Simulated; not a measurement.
# Timings for WCl2: PBE and r²SCAN

The system is a crystal of composition WCl2. A run at the r²SCAN level (3 atoms, 12×12×12 k mesh) finished in 61 s, on 1 thread of an AMD EPYC (Zen 3). Every run below took under five minutes.

Starting cell: 3 atoms, space group R-3m, edges of 6.682 Å, angles of 28.8°, 20.36 Å³ per atom. Relaxation of cell and atoms, computed with an electronic-structure code. Settings: plane waves to 420 eV with PAW; a 7×7×7 k mesh; no spin polarisation. PBE took 52 s on 1 thread of an AMD EPYC (Zen 3). Result: relaxed volume 20.45 Å³/atom, no gap.

Another cell: 3 atoms, space group R-3m, edges of 7.924 Å, angles of 22.6°, 21.53 Å³ per atom. Single point with forces and stress, computed with an electronic-structure code. Settings: plane waves to 500 eV with PAW; a 12×12×12 k mesh; no spin polarisation. r²SCAN took 61 s on 1 thread of an AMD EPYC (Zen 3). Result: no gap, pressure −1.1 GPa, largest force 0.052 eV/Å.

The r²SCAN run was launched with `dft run input.yaml --threads 1 --pin off --max-ram 2560MiB --backend cpu --events-out ev --progress --plain --runs-dir out`.

Each time is the wall time of a single run on a shared host, where other jobs can slow it. The times of the program are those of a development build of December 2026. The results hold for the settings shown, and need not be converged.
